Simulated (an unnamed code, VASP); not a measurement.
# ZrRh2Zn: results and run times by method

The system is a crystal of composition ZrRh2Zn. A relaxation of cell and atoms at the r²SCAN level (4 atoms, 12×12×12 k mesh) finished in 2.0 min in the unnamed code, on 1 thread of an Arm Neoverse V2.

Starting cell: 4 atoms, space group Fm-3m, edges of 4.459 Å, angles of 60°, 15.67 Å³ per atom. Relaxation of cell and atoms, computed with the unnamed code. Settings: plane waves to 500 eV with PAW; a 12×12×12 k mesh; no spin polarisation. r²SCAN took 2.0 min on 1 thread of an Arm Neoverse V2. Result: relaxed volume 15.33 Å³/atom, no gap.

The cell is the same as at the start above. Single point, run with VASP 6.6.1. Settings: plane waves to 500 eV with PAW (Rh_pv, Zn, Zr_sv); a 6×6×6 k mesh; no spin polarisation; PBE with 1 MPI rank on an Intel Xeon Platinum 8375C (Ice Lake). Result: no gap, pressure 0.2 GPa.

The r²SCAN run was launched with `dft run input.yaml --threads 1 --pin off --max-ram 2560MiB --backend cpu --events-out ev --progress --plain --runs-dir out`.

Each time is the wall time of a single run on a host shared with other jobs, which makes it rough. The times of the unnamed code are those of a development build of December 2026. Results belong to these settings; their convergence is not shown here.
